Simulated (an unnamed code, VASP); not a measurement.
# How long does G₀W₀@PBE take for NaI?

The system is a crystal of composition NaI. A run at the G₀W₀@PBE level (4 atoms, 6×6×2 k mesh) took 23 min in the unnamed code, on 2 threads of an Intel Xeon at 2.5 GHz (Skylake/Cascade Lake).

Cell: 4 atoms, space group P6_3/mmc, edges of 4.505, 4.505 and 7.676 Å, angles of 90°, 90° and 120°, 33.72 Å³ per atom. Single points, computed with the unnamed code. Settings: no spin polarisation.

| Method | Basis | k mesh | Gap (eV) | Pressure (GPa) | Wall time | Hardware | Notes |
| --- | --- | --- | --- | --- | --- | --- | --- |
| PBE | PAW, 420 eV | 6×6×2 | 3.57 | 0.5 | 0.67 s | 4 threads, Intel Xeon 6975P-C (Granite Rapids) | also forces and stress |
| r²SCAN | PAW, 500 eV | 6×6×4 | 4.35 | 0.0 | 7.5 s | 2 threads, Arm Neoverse V1 | also forces, stress and bands on a path |
| HSE06 | PAW, 420 eV | 6×6×2 | 4.60 | 0.2 | 15 s | 4 threads, Intel Xeon 6975P-C (Granite Rapids) | also forces and stress |
| PBE0 | PAW, 420 eV | 6×6×2 | 5.27 | 0.2 | 4.8 min | 2 threads, Intel Xeon at 2.5 GHz (Skylake/Cascade Lake) | also forces, stress, bands on a path and fields on a grid |
| G₀W₀@PBE | PAW, 420 eV | 6×6×2 | 5.54 | – | 23 min | 2 threads, Intel Xeon at 2.5 GHz (Skylake/Cascade Lake) | 507 empty bands; screening to 140 eV; contour deformation |

No ratio to PBE is drawn for the higher levels, because of different hardware or settings or a very short run. The gap is 1.03 eV wider with HSE06 than with PBE. The 5.54 eV of G₀W₀@PBE is a quasiparticle gap; its starting point has 3.57 eV.

The cell is the same as above. Single points with forces and stress, computed with VASP 6.6.1. Settings: plane waves to 520 eV with PAW (I, Na_pv); no spin polarisation.

| Method | k mesh | Gap (eV) | Pressure (GPa) | Notes |
| --- | --- | --- | --- | --- |
| PBE | 6×6×4 | 3.56 | 0.5 |  |
| r²SCAN | 6×6×4 | 4.36 | −0.1 |  |
| HSE06 | 6×6×2 | 4.57 | 0.2 | also fields on a grid |

From PBE to r²SCAN the gap goes from 3.56 to 4.36 eV.

Starting cell: 4 atoms, space group P6_3/mmc, edges of 4.556, 4.556 and 7.746 Å, angles of 90°, 90° and 120°, 34.81 Å³ per atom. Relaxations of cell and atoms, computed with the unnamed code. Settings: a 6×6×4 k mesh; no spin polarisation. Each run used 2 threads of an Intel Xeon at 2.5 GHz (Skylake/Cascade Lake).

| Method | Basis | Relaxed volume (Å³/atom) | Gap (eV) | Wall time |
| --- | --- | --- | --- | --- |
| LDA | PAW, 420 eV | 30.71 | 3.52 | 20 s |
| r²SCAN | PAW, 500 eV | 33.72 | 4.35 | 41 s |

No ratio is drawn from the two times, since the runs differ in settings.

The G₀W₀@PBE run was launched with `dft run input.yaml --threads 2 --pin off --max-ram 3686MiB --backend cpu --events-out ev --progress --plain --runs-dir out`.

Each time is the wall time of a single run on a host shared with other jobs, which makes it rough. The times of the unnamed code are those of a development build of December 2026. Gaps are read on the k mesh, which can miss the band edges. Results belong to these settings; their convergence is not shown here.
